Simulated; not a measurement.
What r²SCAN and CCSD(T) cost for BGeNF2

BGeNF2 (SMILES FB(F)[N+]#[Ge-]) has 5 atoms, and is taken here as neutral and with spin multiplicity 1. A run at the CCSD(T)/def2-SVP level (88 basis functions) needed 5.4 s, on 1 thread of an Intel Xeon 6975P-C (Granite Rapids). Every run below took under ten seconds.

Neighbour distances: Ge–N 1.67 Å, B–F 1.33 Å, B–N 1.41 Å. Single points, computed with an electronic-structure code. Each run used 1 thread of an Intel Xeon 6975P-C (Granite Rapids).

Method   Basis                       Energy (hartree)  Correlation energy (hartree)  HOMO–LUMO gap (eV)  Dipole (D)  Wall time  Notes
PBE0     def2-TZVPD (208 functions)  −2356.01580       –                             5.79                3.97        6.3 s      also forces
MP2      def2-TZVPP (172 functions)  −2354.66603       −1.00886                      –                   –           3.3 s      13 frozen orbitals
CCSD(T)  def2-SVP (88 functions)     −2353.88934       −0.84078                      –                   –           5.4 s      13 frozen orbitals

No ratio to PBE0/def2-TZVPD is drawn for MP2/def2-TZVPP or CCSD(T)/def2-SVP, since the runs differ in settings.

Another geometry was used too. Neighbour distances: Ge–N 1.65 Å, B–F 1.33 Å, B–N 1.39 Å. Single point, computed with an electronic-structure code. Settings: def2-SVP (88 functions); no search from other starts. r²SCAN-D4 took 1.1 s on 1 thread of an Intel Xeon 6975P-C (Granite Rapids). Result: energy −2355.83379 hartree, HOMO–LUMO gap 4.40 eV.

The CCSD(T)/def2-SVP run was launched with:
    dft run input.yaml --threads 1 --pin off --max-ram 2610MiB --events-out events.jsonl --progress --plain --runs-dir runs

Each time is the wall time of a single run on a host shared with other jobs, which makes it rough. The program was a development build of December 2026, and later builds may differ in speed. Unless noted, its times include a search for a lower state from other starts. Results belong to these settings; their convergence is not shown here.
